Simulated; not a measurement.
# How long does r²SCAN take for Na8Al6Si6O24BrCl?

The system is a periodic cell of composition Na8Al6Si6O24BrCl. A run at the r²SCAN level (46 atoms, 3×3×3 k mesh) finished in 92 s, on 1 thread of an Intel Xeon 6975P-C (Granite Rapids). Every run below took under five minutes.

Cell: 46 atoms, space group P23, edges of 8.989 Å, angles of 90°, 15.79 Å³ per atom. Single points with forces, stress, populations and field gradients, run with an electronic-structure code. Settings: a 3×3×3 k mesh; no spin polarisation. Each one ran with 1 thread of an Intel Xeon 6975P-C (Granite Rapids).
- PBE (plane waves to 420 eV with PAW): 48 s; gap 4.71 eV, pressure 0.3 GPa, largest force 0.096 eV/Å
- r²SCAN (plane waves to 500 eV with PAW): 92 s; gap 5.28 eV, pressure −3.1 GPa, largest force 0.336 eV/Å

No cost ratio is given, since the runs differ in settings.

The r²SCAN run was launched with `dft run input.yaml --threads 1 --pin off --max-ram 2560MiB --backend cpu --events-out ev --progress --plain --runs-dir out`.

Times are wall-clock times, each measured once on a host shared with other jobs, which makes it rough. The program was a development build of December 2026, and later builds may differ in speed. Gaps are read on the k mesh, which can miss the band edges. Results belong to these settings; their convergence is not shown here.
